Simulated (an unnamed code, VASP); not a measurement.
# What r²SCAN cost for KZnCl3

The system is a crystal of composition KZnCl3. A relaxation of cell and atoms at the r²SCAN+rVV10 level (10 atoms, 6×6×6 k mesh) needed 70 s in the unnamed code, on 4 threads of an Arm Neoverse V1.

Starting cell: 10 atoms, space group I4/mcm, edges of 6.907 Å, angles of 121.7°, 121.7° and 87.1°, 22.68 Å³ per atom. Relaxation of cell and atoms, computed with the unnamed code. Further output: fields on a grid. Settings: plane waves to 500 eV with PAW; a 6×6×6 k mesh; no spin polarisation. r²SCAN+rVV10 took 70 s on 4 threads of an Arm Neoverse V1. Result: relaxed volume 22.77 Å³/atom, gap 2.87 eV.

The cell is the same as at the start above. Single point with forces, stress and fields on a grid, run with VASP 6.6.1. Settings: plane waves to 500 eV with PAW (Cl, K_sv, Zn); a 4×4×4 k mesh; no spin polarisation; PBEsol with 1 MPI rank on an Intel Xeon. Result: gap 2.16 eV, pressure 0.0 GPa.

The r²SCAN+rVV10 run was launched with `dft run input.yaml --threads 4 --pin off --max-ram 4608MiB --backend cpu --events-out ev --progress --plain --runs-dir out`.

Each time is the wall time of a single run on a host shared with other jobs, which makes it rough. The unnamed code was a development build of December 2026, and later builds may differ in speed. Gaps are read on the k mesh, which can miss the band edges. The results hold for the settings shown, and need not be converged.
